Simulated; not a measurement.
# C2HGaN at 2 levels of theory: results, times and hardware

C2HGaN has 5 atoms, and is taken here with a charge of +1 and with spin multiplicity 1. A run at the r²SCAN-D4/def2-SVP level (79 basis functions) needed 0.66 s, on 1 thread of an AMD EPYC 9R45 (Zen 5). Every run below took under ten seconds.

Neighbour distances: C–N 1.17 Å, C–C 1.35 Å, C–H 1.09 Å. No bond of normal length joins C2HN and Ga, which come within 2.66 Å. Single points, computed with an electronic-structure code. Each one ran with 1 thread of an AMD EPYC 9R45 (Zen 5).

| Method | Basis | Energy (hartree) | Wall time | Notes |
| --- | --- | --- | --- | --- |
| r²SCAN-D4 | def2-SVP (79 functions) | −2055.57189 | 0.66 s | no search from other starts |
| HF | STO-3G (34 functions) | −2029.61271 | 0.58 s |  |

No ratio is drawn from the two times, since the runs differ in settings.

The r²SCAN-D4/def2-SVP run was launched with `dft run input.yaml --threads 1 --pin off --max-ram 2610MiB --events-out events.jsonl --progress --plain --runs-dir runs`.

Each time is the wall time of a single run on a host shared with other jobs, which makes it rough. The times of the program are those of a development build of December 2026. Unless noted, its times include a search for a lower state from other starts. The results hold for the settings shown, and need not be converged.
